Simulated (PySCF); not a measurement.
C5H6O2 at 2 levels of theory: results, times and hardware

C5H6O2 (SMILES CC1=COC(=O)C1) has 13 atoms, and is taken here as neutral and with spin multiplicity 1. An NMR calculation at the PBE0/pcSseg-1 level (149 basis functions) took 15 s in PySCF, on 1 thread of an Arm Neoverse V1. Every run below took under a minute.

Neighbour distances: C–O 1.20 to 1.38 Å, C–C 1.33 to 1.52 Å, C–H 1.07 to 1.09 Å. NMR calculations with field gradients, computed with PySCF 2.14.0 (with in-house routines). Settings: density fitting. Hardware for each run: 1 thread of an Arm Neoverse V1.

Method  Basis                      Mean C shielding (ppm)  Mean H shielding (ppm)  HOMO–LUMO gap (eV)  Wall time  Notes
B97-2   6-31++G** (162 functions)  103.0                   28.82                   6.10                17 s       continuum solvent, benzene
PBE0    pcSseg-1 (149 functions)   86.0                    28.69                   6.58                15 s

No cost ratio is given, since the runs differ in settings.

Each time is the wall time of a single run on a shared host, where other jobs can slow it. Results belong to these settings; their convergence is not shown here.
